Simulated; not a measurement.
# Timings for CH6AsB: r²SCAN, CCSD(T) and more

CH6AsB has 9 atoms, and is taken here with a charge of +1 and with spin multiplicity 2. A run at the CCSD(T)/def2-SVP level (90 basis functions) needed 14 s, on 2 threads of an Intel Xeon Platinum 8259CL (Cascade Lake). Every run below took under a minute.

Neighbour distances include: C–As 1.92 Å, B–C 1.59 Å, As–H 1.51 Å, C–H 1.10 Å. Single points, run with an electronic-structure code. Settings: unrestricted. Each run used 2 threads of an Intel Xeon Platinum 8259CL (Cascade Lake).
- MP2 (def2-TZVPP, 194 functions; 11 frozen orbitals): 6.0 s; energy −2300.47035 hartree, correlation energy −0.51668 hartree
- CCSD(T) (def2-SVP, 90 functions; 11 frozen orbitals): 14 s; energy −2300.09329 hartree, correlation energy −0.49219 hartree

No ratio is drawn from the two times, since the runs differ in settings.

Another geometry was used too. Neighbour distances include: C–As 2.01 Å, B–C 1.55 Å, As–H 1.49 to 1.50 Å, C–H 1.09 to 1.10 Å. Single point, computed with an electronic-structure code. Settings: def2-SVP (90 functions); unrestricted; no search from other starts. r²SCAN-D4 took 2.4 s on 2 threads of an Intel Xeon Platinum 8259CL (Cascade Lake). Result: energy −2301.69919 hartree.

The CCSD(T)/def2-SVP run was launched with `dft run input.yaml --threads 2 --pin off --max-ram 4350MiB --events-out events.jsonl --progress --plain --runs-dir runs`.

Each time is the wall time of a single run on a host shared with other jobs, which makes it rough. The program was a development build of December 2026, and later builds may differ in speed. Unless noted, its times include a search for a lower state from other starts. Results belong to these settings; their convergence is not shown here.
